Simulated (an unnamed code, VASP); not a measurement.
# What PBE and r²SCAN cost for Ge8H

The system is a slab of composition Ge8H. A run at the r²SCAN+rVV10 level (9 atoms, 12×12×1 k mesh) took 72 min in VASP, with 1 MPI rank on an AMD EPYC (Zen 5).

Starting cell: 9 atoms, edges of 4.074, 4.074 and 31.050 Å, angles of 90°, 90° and 120°. Relaxation of the atoms, computed with the unnamed code. Further output: fields on a grid. Settings: plane waves to 420 eV with PAW (an earlier set); a 9×9×1 k mesh; no spin polarisation; PBE. Result: no gap.

Another structure of this composition: 9 atoms, edges of 3.998, 3.998 and 29.743 Å, angles of 90°, 90° and 120°. Single point with forces and stress, computed with VASP 6.6.1. Settings: plane waves to 450 eV with PAW (Ge_d, H); a 12×12×1 k mesh; no spin polarisation. r²SCAN+rVV10 took 72 min with 1 MPI rank on an AMD EPYC (Zen 5). Result: no gap, largest force 0.491 eV/Å.

The time of r²SCAN+rVV10 includes a first step with PBE, which took 12 min.

Each step of the r²SCAN+rVV10 run was launched with `mpirun -np 1 vasp_std > vasp.out`.

Each time is the wall time of a single run on a shared host, where other jobs can slow it. The unnamed code was a development build of December 2026. Results belong to these settings; their convergence is not shown here.
